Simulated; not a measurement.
# C4H12N2: results and run times by method

C4H12N2 (SMILES CCC(N)CN) has 18 atoms, and is taken here as neutral and with spin multiplicity 3, which need not be its ground state. A run at the B3LYP5/cc-pVTZ level (348 basis functions) needed 36 s, on one NVIDIA H100 GPU and 2 threads of an AMD EPYC 7R13 (Zen 3). Every run below took under a minute.

Neighbour distances: C–N 1.45 to 1.46 Å, C–C 1.52 to 1.53 Å, N–H 1.01 Å, C–H 1.09 to 1.10 Å. Single points with forces, run with an electronic-structure code. Settings: unrestricted. Each one ran with one NVIDIA H100 GPU and 2 threads of an AMD EPYC 7R13 (Zen 3).

| Method | Basis | Energy (hartree) | Dipole (D) | Wall time |
| --- | --- | --- | --- | --- |
| B3LYP5 | cc-pVTZ (348 functions) | −268.86530 | 2.97 | 36 s |
| revPBE0-D3(BJ)-ATM | cc-pVTZ-DK (348 functions) | −269.06459 | 3.55 | 15 s |

No ratio is drawn from the two times, since the runs differ in settings.

The B3LYP5/cc-pVTZ run was launched with `dft run in.yaml --threads 2 --pin off --events-out ev --progress --plain --max-ram 22528MiB --backend cuda --devices 0, --max-vram 18GiB`.

Times are wall-clock times, each measured once on a shared host, where other jobs can slow it. Other jobs may have used the GPU too. The program was a development build of December 2026, and later builds may differ in speed. Unless noted, its times include a search for a lower state from other starts. The results hold for the settings shown, and need not be converged.
